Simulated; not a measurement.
# What HF and B3LYP cost for Si2PH7Te

Si2PH7Te (SMILES [SiH3][SiH](P)[TeH]) has 11 atoms, and is taken here as neutral and with spin multiplicity 1. A geometry optimisation at the B3LYP-D4/def2-SVP level (115 basis functions) finished in 91 s, on 1 thread of an Arm Neoverse V1. Every run below took under five minutes.

Neighbour distances at the start include: Si–Te 2.53 Å, Si–P 2.29 Å, Si–Si 2.35 Å, Te–H 1.68 Å. Geometry optimisation, run with an electronic-structure code. Settings: def2-SVP (115 functions); core potential. B3LYP-D4 took 91 s on 1 thread of an Arm Neoverse V1. Result: energy −1192.45762 hartree, dipole 1.05 D.

Neighbour distances at the start include: Si–Te 2.43 Å, Si–P 2.18 Å, Si–Si 2.19 Å, Te–H 1.75 Å. Geometry optimisation, run with an electronic-structure code. Settings: def2-SVP (115 functions); core potential. HF took 42 s on 2 threads of an Arm Neoverse V1. Result: energy −1189.39732 hartree, dipole 1.23 D.

The B3LYP-D4 run was launched with `dft run input.yaml --threads 1 --pin off --max-ram 2560MiB --backend cpu --events-out ev --progress --plain --runs-dir out`.

Times are wall-clock times, each measured once on a host shared with other jobs, which makes it rough. The times of the program are those of a development build of December 2026. Unless noted, its times include a search for a lower state from other starts. The results hold for the settings shown, and need not be converged.
